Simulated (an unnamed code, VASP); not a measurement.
# How long does r²SCAN take for LaPdTl?

The system is a crystal of composition LaPdTl. A run at the r²SCAN level (9 atoms, 4×4×6 k mesh) finished in 25 min in VASP, with 1 MPI rank on an Intel Xeon.

Cell: 9 atoms, space group P-62m, edges of 7.873, 7.873 and 4.027 Å, angles of 90°, 90° and 120°, 24.02 Å³ per atom. Single points with forces and stress, run with VASP 6.6.1. Settings: a 4×4×6 k mesh; no spin polarisation.
- PBE (plane waves to 500 eV with PAW (La, Pd, Tl_d)): 7.5 min with 1 MPI rank on an AMD EPYC (Zen 5); no gap, pressure 3.9 GPa, largest force 0.669 eV/Å
- r²SCAN (plane waves to 550 eV with PAW (La, Pd, Tl_d); also fields on a grid): 25 min with 1 MPI rank on an Intel Xeon; no gap, pressure 2.5 GPa, largest force 0.618 eV/Å

No cost ratio is given, since the runs differ in hardware and settings. The forces show that the atoms are well away from equilibrium. The time of r²SCAN includes a first step with PBE, which took 7.8 min.

The starting cell is the same as above. Relaxation of cell and atoms, computed with the unnamed code. Settings: plane waves to 500 eV with PAW (an earlier set); a 5×5×8 k mesh; no spin polarisation; r²SCAN. Result: relaxed volume 24.66 Å³/atom, no gap.

Each step of the r²SCAN (VASP) run was launched with `mpirun -np 1 vasp_std > vasp.out`.

Each time is the wall time of a single run on a shared host, where other jobs can slow it. Results belong to these settings; their convergence is not shown here.
